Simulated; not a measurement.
# Timings for C5H8O2Si: HF and r²SCAN

C5H8O2Si (SMILES [SiH3]OC1C=COC=C1) has 16 atoms, and is taken here as neutral and with spin multiplicity 1. A run at the r²SCAN-D4/def2-SVP level (156 basis functions) needed 2.5 s, on 4 threads of an Arm Neoverse V1. Every run below took under ten seconds.

Neighbour distances include: Si–O 1.61 Å, C–O 1.36 to 1.42 Å, C–C 1.33 to 1.50 Å, Si–H 1.45 to 1.47 Å. Single points, run with an electronic-structure code. Each run used 4 threads of an Arm Neoverse V1.
- r²SCAN-D4 (def2-SVP, 156 functions; no search from other starts): 2.5 s; energy −634.68996 hartree
- HF (STO-3G, 52 functions): 0.24 s; energy −624.92642 hartree

No cost ratio is given, since the runs differ in settings.

The r²SCAN-D4/def2-SVP run was launched with `dft run input.yaml --threads 4 --pin off --max-ram 7830MiB --events-out events.jsonl --progress --plain --runs-dir runs`.

Each time is the wall time of a single run on a shared host, where other jobs can slow it. The program was a development build of December 2026, and later builds may differ in speed. Unless noted, its times include a search for a lower state from other starts. The results hold for the settings shown, and need not be converged.
